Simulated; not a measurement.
# The cost of calculations on C2H5FGeO

C2H5FGeO (SMILES [CH3][GeH]([F])[CH]=O) has 10 atoms, and is taken here as neutral and with spin multiplicity 1. A run at the CCSD(T)/def2-TZVPP level (242 basis functions) needed 3.4 min, on 4 threads of an Arm Neoverse V2.

Neighbour distances include: Ge–F 1.75 Å, Ge–C 1.93 to 2.00 Å, C–O 1.20 Å, Ge–H 1.54 Å. Single points, computed with an electronic-structure code. Hardware for each run: 4 threads of an Arm Neoverse V2.

| Method | Basis | Energy (hartree) | Correlation energy (hartree) | HOMO–LUMO gap (eV) | Dipole (D) | Wall time | Notes |
| --- | --- | --- | --- | --- | --- | --- | --- |
| PBE-D4 | def2-TZVPP (242 functions) | −2330.83123 | – | 2.87 | 1.16 | 2.2 s | also forces |
| r²SCAN-D4 | def2-TZVPP (242 functions) | −2331.28702 | – | 3.33 | 1.20 | 4.1 s | also forces |
| PBE0-D4 | def2-TZVPP (242 functions) | −2330.88972 | – | 5.45 | – | 2.8 s |  |
| ωB97M-V | def2-TZVPP (242 functions) | −2331.21733 | – | 9.99 | 1.21 | 10 s | also forces |
| ωB97X-V | def2-TZVPP (242 functions) | −2331.14864 | – | 10.19 | – | 7.0 s |  |
| B2PLYP | def2-TZVPP (242 functions) | −2330.88109 | – | – | – | 5.0 s | 13 frozen orbitals |
| MP2 | def2-QZVPP (467 functions) | −2329.89448 | −1.39273 | – | – | 21 s | 13 frozen orbitals |
| CCSD(T) | def2-TZVPP (242 functions) | −2329.57615 | −1.12824 | – | – | 3.4 min | 13 frozen orbitals |

On like hardware and at like settings, r²SCAN-D4/def2-TZVPP took about 1.9 times as long as PBE-D4/def2-TZVPP, and ωB97M-V/def2-TZVPP about 4.5 times. No ratio to PBE-D4/def2-TZVPP is drawn for the other higher levels, since the runs differ in settings.

The CCSD(T)/def2-TZVPP run was launched with `dft run in.yaml --threads 4 --pin off --events-out ev --progress --plain --max-ram 10444MiB`.

Times are wall-clock times, each measured once on a shared host, where other jobs can slow it. The program was a development build of December 2026, and later builds may differ in speed. Unless noted, its times include a search for a lower state from other starts. Results belong to these settings; their convergence is not shown here.
